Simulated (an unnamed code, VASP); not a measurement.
# Be2SnN2: results and run times by method

The system is a crystal of composition Be2SnN2. A relaxation of cell and atoms at the r²SCAN+rVV10 level (5 atoms, 12×12×4 k mesh) finished in 26 min in VASP, with 1 MPI rank on an Intel Xeon.

Starting cell: 5 atoms, space group P-3m1, edges of 3.004, 3.004 and 6.202 Å, angles of 90°, 90° and 120°, 9.69 Å³ per atom. Relaxation of cell and atoms, computed with VASP 6.6.1. Settings: plane waves to 660 eV with PAW (Be, N, Sn_d); a 12×12×4 k mesh; no spin polarisation. r²SCAN+rVV10 took 26 min with 1 MPI rank on an Intel Xeon. Result: relaxed volume 9.76 Å³/atom, no gap.

The time of r²SCAN+rVV10 includes a first relaxation with PBE, which took 3.3 min.

Starting cell: 10 atoms, space group P1, edges of 5.967, 3.033 and 6.258 Å, angles of 89.5°, 90.7° and 120.9°, 9.72 Å³ per atom. Relaxation of cell and atoms, run with the unnamed code. Settings: plane waves to 420 eV with PAW; a 6×6×4 k mesh; no spin polarisation; PBEsol. Result: relaxed volume 11.36 Å³/atom, gap 0.08 eV.

Each step of the r²SCAN+rVV10 run was launched with `mpirun -np 1 vasp_std > vasp.out`.

Times are wall-clock times, each measured once on a shared host, where other jobs can slow it. The unnamed code was a development build of December 2026. Gaps are read on the k mesh, which can miss the band edges. Results belong to these settings; their convergence is not shown here.
